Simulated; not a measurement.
# Timings for Nb3O5: PBE, MP2 and more

Nb3O5 has 8 atoms, and is taken here as neutral and with spin multiplicity 2. A run at the MP2/def2-TZVP level (275 basis functions) finished in 16 s, on one NVIDIA H100 GPU and 2 threads of an AMD EPYC 7R13 (Zen 3), building on an earlier run.

Neighbour distances: Nb–Nb 2.39 to 2.94 Å, Nb–O 1.85 to 2.10 Å, O–O 1.44 Å. Single points, run with an electronic-structure code. Settings: def2-TZVP (275 functions); unrestricted; no search from other starts; core potential; started from an earlier run. Hardware for each run: one NVIDIA H100 GPU and 2 threads of an AMD EPYC 7R13 (Zen 3).

| Method | Energy (hartree) | Correlation energy (hartree) | Dipole (D) | Wall time | Notes |
| --- | --- | --- | --- | --- | --- |
| LDA | −544.48007 | – | – | 14 s |  |
| PBE-D4 | −547.12105 | – | 3.82 | 16 s | also forces |
| r²SCAN-D4 | −547.30835 | – | – | 20 s |  |
| BHLYP-D4 | −546.80139 | – | – | 24 s |  |
| PBE0-D4 | −546.93078 | – | – | 16 s |  |
| MP2 | −545.95652 | −2.32503 | – | 16 s | 5 frozen orbitals |

No ratio to PBE-D4 is drawn for the higher levels, since the runs differ in settings. ⟨S²⟩ of the unrestricted determinant reaches 2.20, against 0.75 for a pure spin state.

The MP2 run was launched with `dft run in.yaml --threads 2 --pin off --events-out ev --progress --plain --max-ram 32768MiB --backend cuda --devices 0, --max-vram 18GiB`.

Times are wall-clock times, each measured once on a shared host, where other jobs can slow it. Other jobs may have used the GPU too. The times of the program are those of a development build of December 2026. Results belong to these settings; their convergence is not shown here.
